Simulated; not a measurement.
# How long does CCSD(T) take for C2H9ClInP?

C2H9ClInP (SMILES [CH3][In-]([CH3])([PH3+])[Cl]) has 14 atoms, and is taken here as neutral and with spin multiplicity 1. A run at the CCSD(T)/def2-SVP level (135 basis functions) finished in 22 s, on 4 threads of an Arm Neoverse V1. Every run below took under a minute.

Neighbour distances include: In–Cl 2.42 Å, In–P 2.82 Å, In–C 2.14 Å, P–H 1.41 to 1.42 Å. Single points, computed with an electronic-structure code. Settings: core potential. Each run used 4 threads of an Arm Neoverse V1.

| Method | Basis | Energy (hartree) | Correlation energy (hartree) | HOMO–LUMO gap (eV) | Dipole (D) | Wall time | Notes |
| --- | --- | --- | --- | --- | --- | --- | --- |
| LDA | def2-TZVPP (322 functions) | −1069.54710 | – | 5.01 | – | 2.9 s |  |
| BLYP-D4 | def2-TZVPP (322 functions) | −1073.33211 | – | 4.97 | – | 4.4 s |  |
| B97M-V | def2-TZVPP (322 functions) | −1073.21854 | – | 5.40 | – | 20 s |  |
| r²SCAN-D4 | def2-TZVPP (322 functions) | −1073.38670 | – | 5.53 | 4.34 | 10 s | also forces |
| HSE06-D4 | def2-TZVPP (322 functions) | −1073.02333 | – | 6.28 | – | 9.0 s |  |
| PBE0-D4 | def2-TZVPP (322 functions) | −1073.04578 | – | 7.04 | – | 11 s |  |
| r²SCANh-D4 | def2-TZVPP (322 functions) | −1073.36760 | – | 6.29 | – | 14 s |  |
| B2PLYP | def2-TZVPP (322 functions) | −1072.86875 | – | – | – | 13 s | 16 frozen orbitals |
| MP2 | def2-TZVPP (322 functions) | −1071.54825 | −1.01966 | – | – | 9.0 s | 16 frozen orbitals |
| RPA@PBE | def2-TZVPP (322 functions) | −1072.13783 | −1.67937 | – | – | 12 s | 16 frozen orbitals |
| CCSD(T) | def2-SVP (135 functions) | −1070.90355 | −0.74853 | – | – | 22 s | 16 frozen orbitals |

With matching settings and hardware, B2PLYP/def2-TZVPP took about 4.4 times as long as LDA/def2-TZVPP, MP2/def2-TZVPP about 3.1 times and RPA@PBE/def2-TZVPP about 4.1 times. No ratio to LDA/def2-TZVPP is drawn for r²SCAN-D4/def2-TZVPP or CCSD(T)/def2-SVP, since the runs differ in settings.

The CCSD(T)/def2-SVP run was launched with `dft run in.yaml --threads 4 --pin off --events-out ev --progress --plain --max-ram 11315MiB`.

Each time is the wall time of a single run on a host shared with other jobs, which makes it rough. The program was a development build of December 2026, and later builds may differ in speed. Unless noted, its times include a search for a lower state from other starts. The results hold for the settings shown, and need not be converged.
